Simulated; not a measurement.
# How long does r²SCAN take for C5H8Ge?

C5H8Ge (SMILES CC=CC#[C][GeH3]) has 14 atoms, and is taken here as neutral and with spin multiplicity 1. A run at the r²SCAN-D4/def2-SVP level (142 basis functions) took 1.7 s, on 4 threads of an Arm Neoverse V1. Every run below took under ten seconds.

Neighbour distances: Ge–C 1.88 Å, C–C 1.21 to 1.49 Å, Ge–H 1.49 Å, C–H 1.08 to 1.09 Å. Single points, run with an electronic-structure code. Hardware for each run: 4 threads of an Arm Neoverse V1.

| Method | Basis | Energy (hartree) | Wall time | Notes |
| --- | --- | --- | --- | --- |
| r²SCAN-D4 | def2-SVP (142 functions) | −2271.72810 | 1.7 s | no search from other starts |
| HF | STO-3G (51 functions) | −2243.35844 | 0.22 s |  |

No ratio is drawn from the two times, since the runs differ in settings.

The r²SCAN-D4/def2-SVP run was launched with `dft run input.yaml --threads 4 --pin off --max-ram 7830MiB --events-out events.jsonl --progress --plain --runs-dir runs`.

Times are wall-clock times, each measured once on a host shared with other jobs, which makes it rough. The times of the program are those of a development build of December 2026. Unless noted, its times include a search for a lower state from other starts. Results belong to these settings; their convergence is not shown here.
